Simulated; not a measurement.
# CH4Cl2SSi: results and run times by method

CH4Cl2SSi (SMILES CS.Cl[Si]Cl) has 9 atoms, and is taken here as neutral and with spin multiplicity 1. A run at the r²SCANh-D3(BJ)-ATM/def2-TZVPD level (254 basis functions) finished in 22 s, on 1 thread of an Intel Xeon at 2.7 GHz.

Neighbour distances: Si–Cl 2.05 Å, C–S 1.82 Å, S–H 1.33 Å, C–H 1.09 Å. No bond of normal length joins CH4S and SiCl2, which come within 2.71 Å. Single points, computed with an electronic-structure code. Settings: def2-TZVPD (254 functions). Hardware for each run: 1 thread of an Intel Xeon at 2.7 GHz.

| Method | Energy (hartree) | Wall time |
| --- | --- | --- |
| PBEsol-D4 | −1645.25497 | 9.6 s |
| SVWN5 | −1642.85639 | 5.7 s |
| r²SCANh-D3(BJ)-ATM | −1648.57012 | 22 s |

On like hardware and at like settings, r²SCANh-D3(BJ)-ATM took about 2.3 times as long as PBEsol-D4.

The r²SCANh-D3(BJ)-ATM run was launched with `dft run input.yaml --threads 1 --pin off --max-ram 2610MiB --events-out events.jsonl --progress --plain --runs-dir runs`.

Times are wall-clock times, each measured once on a shared host, where other jobs can slow it. The times of the program are those of a development build of December 2026. Unless noted, its times include a search for a lower state from other starts. The results hold for the settings shown, and need not be converged.
